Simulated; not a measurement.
# CH3F2Si at 6 levels of theory: results, times and hardware

CH3F2Si has 7 atoms, and is taken here with a charge of +1 and with spin multiplicity 1. A run at the CCSD(T)/def2-TZVPP level (177 basis functions) needed 25 s, on 2 threads of an Intel Xeon 6975P-C (Granite Rapids).

Neighbour distances include: Si–F 1.87 Å, Si–C 1.87 Å, C–F 1.53 Å, F–H 0.94 Å. No bond of normal length joins HF and CH2FSi, which come within 2.12 Å. Single points, run with an electronic-structure code. Settings: def2-TZVPP (177 functions). Each run used 2 threads of an Intel Xeon 6975P-C (Granite Rapids).

| Method | Energy (hartree) | Correlation energy (hartree) | HOMO–LUMO gap (eV) | Wall time | Notes |
| --- | --- | --- | --- | --- | --- |
| PBE-D4 | −528.47553 | – | – | 1.5 s |  |
| r²SCAN-D4 | −528.72166 | – | – | 2.8 s |  |
| B3LYP-D4 | −528.88852 | – | – | 2.0 s |  |
| PBE0-D4 | −528.49839 | – | 6.32 | 2.2 s |  |
| ωB97M-V | −528.77848 | – | – | 4.5 s |  |
| CCSD(T) | −528.02870 | −0.81865 | – | 25 s | 8 frozen orbitals |

On like hardware and at like settings, r²SCAN-D4 took about 1.9 times as long as PBE-D4, ωB97M-V about 3.0 times and CCSD(T) about 17 times.

The CCSD(T) run was launched with `dft run in.yaml --threads 2 --pin off --events-out ev --progress --plain --max-ram 4352MiB`.

Times are wall-clock times, each measured once on a shared host, where other jobs can slow it. The program was a development build of December 2026, and later builds may differ in speed. Unless noted, its times include a search for a lower state from other starts. Results belong to these settings; their convergence is not shown here.
